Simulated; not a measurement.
# C2H2Al at 6 levels of theory: results, times and hardware

C2H2Al has 5 atoms, and is taken here as neutral and with spin multiplicity 2. A run at the CCSD(T)/def2-TZVPP level (132 basis functions) took 18 s, on 2 threads of an Arm Neoverse V2. Every run below took under a minute.

Neighbour distances: Al–C 1.94 Å, C–C 1.27 Å, Al–H 1.59 Å, C–H 1.21 to 1.33 Å. Single points, computed with an electronic-structure code. Settings: def2-TZVPP (132 functions); unrestricted. Hardware for each run: 2 threads of an Arm Neoverse V2.
- PBE-D4: 1.7 s; energy −319.45799 hartree
- r²SCAN-D4: 4.1 s; energy −319.62157 hartree
- B3LYP-D4: 2.0 s; energy −319.72780 hartree
- PBE0-D4: 2.1 s; energy −319.48454 hartree
- ωB97M-V: 7.0 s; energy −319.64881 hartree
- CCSD(T) (7 frozen orbitals): 18 s; energy −319.08541 hartree, correlation energy −0.38734 hartree

No ratio to PBE-D4 is drawn for the higher levels, because of different settings or searches for a lower state.

The CCSD(T) run was launched with `dft run in.yaml --threads 2 --pin off --events-out ev --progress --plain --max-ram 4352MiB`.

Times are wall-clock times, each measured once on a host shared with other jobs, which makes it rough. The times of the program are those of a development build of December 2026. Unless noted, its times include a search for a lower state from other starts. The results hold for the settings shown, and need not be converged.
